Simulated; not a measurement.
# InPH5O2Cl: results and run times by method

InPH5O2Cl has 10 atoms, and is taken here as neutral and with spin multiplicity 1. A geometry optimisation at the PBE0-D4/def2-SVP level (115 basis functions) finished in 21 s, on 4 threads of an Arm Neoverse V2. Every run below took under a minute.

Neighbour distances at the start: In–Cl 2.33 Å, In–O 1.98 to 1.99 Å, P–H 1.43 Å, O–H 0.97 Å. No bond of normal length joins InH2O2Cl and PH3, which come within 2.22 Å. Geometry optimisation, computed with an electronic-structure code. Settings: def2-SVP (115 functions); core potential. PBE0-D4 took 21 s on 4 threads of an Arm Neoverse V2. Result: energy −1144.38735 hartree, dipole 1.82 D.

Neighbour distances at the start: In–Cl 2.43 Å, In–O 2.02 Å, P–H 1.43 to 1.45 Å, O–H 0.98 Å. No bond of normal length joins InH2O2Cl and PH3, which come within 2.58 Å. Geometry optimisation, computed with an electronic-structure code. Settings: def2-SVP (115 functions); core potential. revPBE-D4 took 13 s on 4 threads of an Arm Neoverse V1. Result: energy −1144.69687 hartree, dipole 0.93 D.

The PBE0-D4 run was launched with `dft run input.yaml --threads 4 --pin off --max-ram 5120MiB --backend cpu --events-out ev --progress --plain --runs-dir out`.

Times are wall-clock times, each measured once on a shared host, where other jobs can slow it. The program was a development build of December 2026, and later builds may differ in speed. Unless noted, its times include a search for a lower state from other starts. Results belong to these settings; their convergence is not shown here.
